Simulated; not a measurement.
How long does r²SCAN take for Ge2H3Br?

Ge2H3Br (SMILES [GeH2]=[GeH][Br]) has 6 atoms, and is taken here as neutral and with spin multiplicity 1. A run at the r²SCAN-D4/def2-SVP level (111 basis functions) needed 2.8 s, on 2 threads of an Intel Xeon Platinum 8259CL (Cascade Lake). Every run below took under ten seconds.

Neighbour distances: Ge–Br 2.32 Å, Ge–Ge 2.55 Å, Ge–H 1.61 to 1.67 Å. Single points, run with an electronic-structure code. Each one ran with 2 threads of an Intel Xeon Platinum 8259CL (Cascade Lake).

Method     Basis                     Energy (hartree)  HOMO–LUMO gap (eV)  Wall time  Notes
r²SCAN-D4  def2-SVP (111 functions)  −6729.10026       2.45                2.8 s      no search from other starts
HF         STO-3G (57 functions)     −6649.84197       –                   0.73 s

No cost ratio is given, since the runs differ in settings.

The r²SCAN-D4/def2-SVP run was launched with:
    dft run input.yaml --threads 2 --pin off --max-ram 4350MiB --events-out events.jsonl --progress --plain --runs-dir runs

Times are wall-clock times, each measured once on a shared host, where other jobs can slow it. The times of the program are those of a development build of December 2026. Unless noted, its times include a search for a lower state from other starts. Results belong to these settings; their convergence is not shown here.
